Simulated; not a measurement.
# What HF and r²SCAN cost for C2H2BFLi

C2H2BFLi has 7 atoms, and is taken here with a charge of +1 and with spin multiplicity 1. A run at the r²SCAN-D4/def2-SVP level (75 basis functions) finished in 1.5 s, on 1 thread of an Arm Neoverse V2. Every run below took under ten seconds.

Neighbour distances: B–F 1.26 Å, C–C 1.23 Å, B–C 1.44 Å, Li–C 1.98 Å. No bond of normal length joins C2BFLi, H and H, which come within 0.85 Å. Single points, run with an electronic-structure code. Each one ran with 1 thread of an Arm Neoverse V2.

| Method | Basis | Energy (hartree) | Wall time | Notes |
| --- | --- | --- | --- | --- |
| r²SCAN-D4 | def2-SVP (75 functions) | −209.04071 | 1.5 s | no search from other starts |
| HF | STO-3G (27 functions) | −205.43496 | 0.10 s |  |

No cost ratio is given, since the runs differ in settings.

The r²SCAN-D4/def2-SVP run was launched with `dft run input.yaml --threads 1 --pin off --max-ram 2610MiB --events-out events.jsonl --progress --plain --runs-dir runs`.

Each time is the wall time of a single run on a shared host, where other jobs can slow it. The times of the program are those of a development build of December 2026. Unless noted, its times include a search for a lower state from other starts. The results hold for the settings shown, and need not be converged.
